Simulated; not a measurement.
# Timings for AlSiH3F2: PBE, CCSD(T) and more

AlSiH3F2 has 7 atoms, and is taken here as neutral and with spin multiplicity 1. A run at the CCSD(T)/def2-TZVPP level (188 basis functions) needed 16 s, on 2 threads of an AMD EPYC 9R45 (Zen 5). Every run below took under a minute.

Neighbour distances: Si–F 1.59 to 1.61 Å, Si–H 1.47 Å, Al–H 1.65 Å. No bond of normal length joins SiH2F2 and AlH, which come within 2.64 Å. Single points, computed with an electronic-structure code. Settings: def2-TZVPP (188 functions). Hardware for each run: 2 threads of an AMD EPYC 9R45 (Zen 5).
- PBE-D4: 0.75 s; energy −733.10900 hartree
- r²SCAN-D4: 1.4 s; energy −733.44793 hartree
- B3LYP-D4: 1.1 s; energy −733.64918 hartree
- PBE0-D4: 1.0 s; energy −733.15992 hartree, HOMO–LUMO gap 4.05 eV
- ωB97M-V: 3.0 s; energy −733.50265 hartree
- CCSD(T) (12 frozen orbitals): 16 s; energy −732.41206 hartree, correlation energy −0.74438 hartree

With matching settings and hardware, ωB97M-V took about 2.2 times as long as r²SCAN-D4, and CCSD(T) about 12 times.

The CCSD(T) run was launched with `dft run in.yaml --threads 2 --pin off --events-out ev --progress --plain --max-ram 4352MiB`.

Each time is the wall time of a single run on a host shared with other jobs, which makes it rough. The program was a development build of December 2026, and later builds may differ in speed. Unless noted, its times include a search for a lower state from other starts. The results hold for the settings shown, and need not be converged.
